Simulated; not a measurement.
C3H9NSi at 2 levels of theory: results, times and hardware

C3H9NSi has 14 atoms, and is taken here with a charge of +1 and with spin multiplicity 2. A run at the ωB97M-V/aug-cc-pVTZ level (441 basis functions) needed 4.0 min, on 4 threads of an Arm Neoverse V1. Every run below took under five minutes.

Neighbour distances include: Si–N 1.72 Å, Si–C 1.85 Å, C–C 1.33 to 1.49 Å, Si–H 1.49 to 1.50 Å. Single point, computed with an electronic-structure code. Settings: aug-cc-pVTZ (441 functions); unrestricted. ωB97M-V took 4.0 min on 4 threads of an Arm Neoverse V1. Result: energy −463.60393 hartree.

Another geometry was used too. Neighbour distances include: Si–N 1.65 Å, Si–C 1.78 Å, C–C 1.28 to 1.43 Å, Si–H 1.43 to 1.44 Å. The geometry need not be a minimum. Single point with forces, computed with an electronic-structure code. Settings: ANO-RCC-VTZP (280 functions); unrestricted. wPBEh took 50 s on 4 threads of an Arm Neoverse V1. Result: energy −464.09513 hartree.

The ωB97M-V/aug-cc-pVTZ run was launched with:
    dft run in.yaml --threads 4 --pin off --events-out ev --progress --plain --max-ram 10444MiB

Each time is the wall time of a single run on a shared host, where other jobs can slow it. The times of the program are those of a development build of December 2026. Unless noted, its times include a search for a lower state from other starts. The results hold for the settings shown, and need not be converged.
